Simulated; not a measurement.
What LDA and CCSD(T) cost for BSi3H9O

BSi3H9O (SMILES B[SiH]([SiH3])[SiH2]O) has 14 atoms, and is taken here as neutral and with spin multiplicity 1. A run at the CCSD(T)/def2-TZVPP level (314 basis functions) finished in 18 min, on 4 threads of an Arm Neoverse V2.

Neighbour distances include: Si–Si 2.34 to 2.36 Å, Si–O 1.65 Å, B–Si 1.99 Å, Si–H 1.48 to 1.49 Å. Single points, computed with an electronic-structure code. Hardware for each run: 4 threads of an Arm Neoverse V2.

Method      Basis                       Energy (hartree)  Correlation energy (hartree)  HOMO–LUMO gap (eV)  Dipole (D)  Wall time  Notes
LDA         def2-TZVPP (314 functions)  −969.65204        –                             3.03                –           2.1 s
BLYP-D4     def2-TZVPP (314 functions)  −974.00780        –                             3.23                –           3.4 s
B97M-V      def2-TZVPP (314 functions)  −973.80590        –                             3.68                –           16 s
r²SCAN-D4   def2-TZVPP (314 functions)  −973.90086        –                             3.71                1.04        8.0 s      also forces
HSE06-D4    def2-TZVPP (314 functions)  −973.52985        –                             4.43                –           6.0 s
PBE0-D4     def2-TZVPP (314 functions)  −973.55653        –                             5.19                –           5.5 s
r²SCANh-D4  def2-TZVPP (314 functions)  −973.89174        –                             4.43                –           8.5 s
PBE-QIDH    def2-TZVPP (314 functions)  −973.27496        –                             –                   –           10 s       17 frozen orbitals
MP2         def2-QZVPP (594 functions)  −972.47145        −0.77232                      –                   –           41 s       17 frozen orbitals
RPA@PBE     def2-TZVPP (314 functions)  −972.91386        −1.32160                      –                   –           8.5 s      17 frozen orbitals
CCSD(T)     def2-TZVPP (314 functions)  −972.49024        −0.82289                      –                   –           18 min     17 frozen orbitals

At the same numerical settings on the same kind of machine, PBE-QIDH/def2-TZVPP took about 4.9 times as long as LDA/def2-TZVPP, RPA@PBE/def2-TZVPP about 4.1 times and CCSD(T)/def2-TZVPP about 520 times. No ratio to LDA/def2-TZVPP is drawn for r²SCAN-D4/def2-TZVPP or MP2/def2-QZVPP, since the runs differ in settings.

The CCSD(T)/def2-TZVPP run was launched with:
    dft run in.yaml --threads 4 --pin off --events-out ev --progress --plain --max-ram 10444MiB

Each time is the wall time of a single run on a host shared with other jobs, which makes it rough. The times of the program are those of a development build of December 2026. Unless noted, its times include a search for a lower state from other starts. The results hold for the settings shown, and need not be converged.
